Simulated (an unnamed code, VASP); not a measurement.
B18O28 at 5 levels of theory: results, times and hardware

The system is a supercell of composition B18O28 with a charge of −1 per cell. A run at the HSE06 level (46 atoms, 1×1×1 shifted k mesh) needed 59 s in the unnamed code, on 8 threads of an Arm Neoverse V2, building on an earlier run.

Cell: 46 atoms, edges of 7.531, 7.531 and 8.366 Å, angles of 90°, 90° and 120°, 8.93 Å³ per atom. Single points with forces, computed with the unnamed code. Settings: a 1×1×1 shifted k mesh; spin-polarised; total moment held. Hardware for each run: 8 threads of an Arm Neoverse V2.

Method  Basis                         Gap (eV)  Largest force (eV/Å)  Net moment (μB)  Wall time  Notes
LDA     PAW (an earlier set), 420 eV  1.12      0.356                 1.00             4.5 s
r²SCAN  PAW (an earlier set), 500 eV  2.25      0.312                 1.00             9.4 s
HSE06   PAW (an earlier set), 420 eV  3.76      0.643                 1.00             59 s       started from an earlier run; also populations, field gradients and analysis of states

No ratio to LDA is drawn for r²SCAN or HSE06, since the runs differ in settings. From LDA to HSE06 the gap goes from 1.12 to 3.76 eV.

Cell: 46 atoms, edges of 7.531, 7.531 and 8.366 Å, angles of 90°, 90° and 120°, 8.93 Å³ per atom. Its atoms' positions may differ from those above. Single points with forces, stress and populations, run with VASP 6.6.1. Settings: plane waves to 520 eV with PAW (B, O); a 1×1×1 shifted k mesh; spin-polarised; symmetry off; total moment held. Hardware for each run: one NVIDIA H100 GPU and 1 MPI rank on an AMD EPYC 7R13 (Zen 3).

Method  Largest force (eV/Å)  Net moment (μB)  Notes
PBEsol  0.094                 1.00             also field gradients
PBE0    0.532                 1.00             PRECFOCK = Fast; also fields on a grid

The HSE06 run was launched with:
    dft run input.yaml --threads 8 --pin off --max-ram 19783MiB --backend cpu --events-out ev --progress --plain --runs-dir out

Times are wall-clock times, each measured once on a host shared with other jobs, which makes it rough. Other jobs may have used the GPU too. The unnamed code was a development build of December 2026, and later builds may differ in speed. With spin, its times can include a search for a lower state. Gaps lie between the cell's highest filled and lowest empty level on the k mesh. The 1×1×1 mesh is coarse, and a denser one would cost more. The results hold for the settings shown, and need not be converged.
